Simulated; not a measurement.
# The cost of calculations on AgSi215

The system is a supercell of composition AgSi215 with a charge of +2 per cell. A run at the HSE06 level (216 atoms, 1×1×1 shifted k mesh) took 8.0 min, on one NVIDIA GB200 GPU and 8 threads of an Arm Neoverse V2. Every run below took under ten minutes.

Cell: 216 atoms, edges of 16.298 Å, angles of 90°, 20.04 Å³ per atom. Single point with forces, populations and analysis of states, run with an electronic-structure code. Settings: plane waves to 420 eV with PAW; a 1×1×1 shifted k mesh; spin-polarised; symmetry off. HSE06 took 8.0 min on one NVIDIA GB200 GPU and 8 threads of an Arm Neoverse V2. Result: largest force 0.402 eV/Å.

At one k point in this cell, the results of HSE06 may be off.

Starting cell: 216 atoms, edges of 16.298 Å, angles of 90°, 20.04 Å³ per atom. Its atoms' positions may differ from those above. Relaxation of the atoms, run with an electronic-structure code. Further output: populations. Settings: plane waves to 420 eV with PAW; a 1×1×1 shifted k mesh; spin-polarised; symmetry off. PBEsol took 19 s on one NVIDIA GB200 GPU and 8 threads of an Arm Neoverse V2. Result: gap 0.21 eV, net moment 1.00 μB.

The HSE06 run was launched with `dft run in.yaml --threads 8 --pin off --max-ram 118750MiB --runs-dir r --events-out ev --progress --plain --backend cuda --devices 0, --max-vram 170GiB`.

Times are wall-clock times, each measured once on a host shared with other jobs, which makes it rough. Other jobs may have used the GPU too. The times of the program are those of a development build of December 2026. With spin, its times can include a search for a lower state. Gaps lie between the cell's highest filled and lowest empty level on the k mesh. Results belong to these settings; their convergence is not shown here.
